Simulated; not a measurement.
Ga2HCl at 12 levels of theory: results, times and hardware

Ga2HCl has 4 atoms, and is taken here with a charge of +1 and with spin multiplicity 2. A run at the CCSDT(Q)/cc-pVDZ level (77 basis functions) finished in 58 s, on 1 thread of an Arm Neoverse V2.

Neighbour distances: Ga–Ga 2.48 Å, Ga–Cl 2.16 Å, Ga–H 1.56 Å. Single points, run with an electronic-structure code. Each one ran with 1 thread of an Arm Neoverse V2.

Method          Basis                   Energy (hartree)  Correlation energy (hartree)  Wall time  Notes
PBE             cc-pVDZ (77 functions)  −4309.43326       –                             3.3 s      unrestricted
r²SCAN          cc-pVDZ (77 functions)  −4310.14377       –                             8.5 s      unrestricted
HF              cc-pVDZ (77 functions)  −4306.31426       –                             3.5 s      unrestricted
HSE06           cc-pVDZ (77 functions)  −4309.53946       –                             5.5 s      unrestricted
PBE0            cc-pVDZ (77 functions)  −4309.54760       –                             5.5 s      unrestricted
ωB97M-V         cc-pVDZ (77 functions)  −4309.97574       –                             22 s       unrestricted
B2PLYP          cc-pVDZ (77 functions)  −4309.22717       –                             8.0 s      33 frozen orbitals; unrestricted
MP2             cc-pVDZ (77 functions)  −4306.52416       −0.21504                      9.0 s      33 frozen orbitals; restricted open-shell; also forces
RPA@PBE         cc-pVDZ (77 functions)  −4306.65995       −0.40019                      4.8 s      33 frozen orbitals; unrestricted
SC-NEVPT2(3,7)  6-31G (73 functions)    −4305.77481       –                             18 s       frozen core; restricted open-shell
CCSD(T)         cc-pVDZ (77 functions)  −4306.56473       −0.25047                      13 s       33 frozen orbitals; unrestricted
CCSDT(Q)        cc-pVDZ (77 functions)  −4306.56630       −0.25203                      58 s       33 frozen orbitals; unrestricted

No ratio to PBE/cc-pVDZ is drawn for the higher levels, because of different settings or searches for a lower state. CCSDT(Q)/cc-pVDZ lies 1.57 millihartree below CCSD(T)/cc-pVDZ.

The CCSDT(Q)/cc-pVDZ run was launched with:
    dft run in.yaml --threads 1 --pin off --events-out ev --progress --plain --max-ram 2393MiB

Times are wall-clock times, each measured once on a host shared with other jobs, which makes it rough. The program was a development build of December 2026, and later builds may differ in speed. Unless noted, its times include a search for a lower state from other starts. The results hold for the settings shown, and need not be converged.
